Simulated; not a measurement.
BGePH: results and run times by method

BGePH has 4 atoms, and is taken here as neutral and with spin multiplicity 2. A run at the CCSDT(Q)/cc-pVDZ level (64 basis functions) needed 2.9 min, on 1 thread of an Arm Neoverse V2. Every run below took under five minutes.

Neighbour distances: B–Ge 1.96 Å, B–P 1.91 Å, P–H 1.43 Å. Single points, computed with an electronic-structure code. Settings: cc-pVDZ (64 functions). Each run used 1 thread of an Arm Neoverse V2.

Method         Energy (hartree)  Correlation energy (hartree)  Wall time  Notes
PBE            −2443.17013       –                             6.0 s      unrestricted
revPBE         −2443.45814       –                             6.5 s      unrestricted
r²SCAN         −2443.62309       –                             13 s       unrestricted
HF             −2441.26496       –                             8.0 s      unrestricted
B3LYP          −2443.74595       –                             5.5 s      unrestricted
PBE0           −2443.24957       –                             7.0 s      unrestricted
ωB97M-V        −2443.52585       –                             19 s       unrestricted
B2PLYP         −2443.09394       –                             12 s       20 frozen orbitals; unrestricted
MP2            −2441.48807       −0.22311                      6.0 s      20 frozen orbitals; unrestricted
RPA@PBE        −2441.68036       −0.47372                      10 s       20 frozen orbitals; unrestricted
MRCISD+Q(9,9)  −2441.55375       –                             32 s       frozen core; restricted open-shell
CCSD(T)        −2441.55185       −0.28688                      28 s       20 frozen orbitals; unrestricted
CCSDT(Q)       −2441.55882       −0.29386                      2.9 min    20 frozen orbitals; unrestricted

No ratio to PBE is drawn for the higher levels, because of different settings or searches for a lower state. ⟨S²⟩ of the unrestricted determinant reaches 1.49, against 0.75 for a pure spin state. CCSDT(Q) lies 6.97 millihartree below CCSD(T). The T1 diagnostic reaches 0.084, so coupled cluster is less dependable here than usual.

The CCSDT(Q) run was launched with:
    dft run in.yaml --threads 1 --pin off --events-out ev --progress --plain --max-ram 2393MiB

Each time is the wall time of a single run on a host shared with other jobs, which makes it rough. The times of the program are those of a development build of December 2026. Unless noted, its times include a search for a lower state from other starts. Results belong to these settings; their convergence is not shown here.
